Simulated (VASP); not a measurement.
What PBE and r²SCAN cost for ZnSn2N

The system is a crystal of composition ZnSn2N. A run at the r²SCAN level (4 atoms, 10×10×6 k mesh) needed 9.2 min in VASP, with 1 MPI rank on an AMD EPYC (Zen 5). Every run below took under ten minutes.

Cell: 4 atoms, space group P-4m2, edges of 3.614, 3.614 and 6.642 Å, angles of 90°, 21.69 Å³ per atom. Single points with forces and stress, computed with VASP 6.6.1. Settings: a 10×10×6 k mesh; no spin polarisation.

Method  Basis                      Gap (eV)  Pressure (GPa)  Largest force (eV/Å)  Wall time  Hardware
PBE     PAW (N, Sn_d, Zn), 600 eV  none      0.0             0.010                 3.0 min    1 MPI rank, Intel Xeon
r²SCAN  PAW (N, Sn_d, Zn), 660 eV  none      −2.5            0.002                 9.2 min    1 MPI rank, AMD EPYC (Zen 5)

No ratio is drawn from the two times, since the runs differ in hardware and settings. The time of r²SCAN includes a first step with PBE, which took 2.5 min.

Each step of the r²SCAN run was launched with:
    mpirun -np 1 vasp_std > vasp.out

Times are wall-clock times, each measured once on a shared host, where other jobs can slow it. Results belong to these settings; their convergence is not shown here.
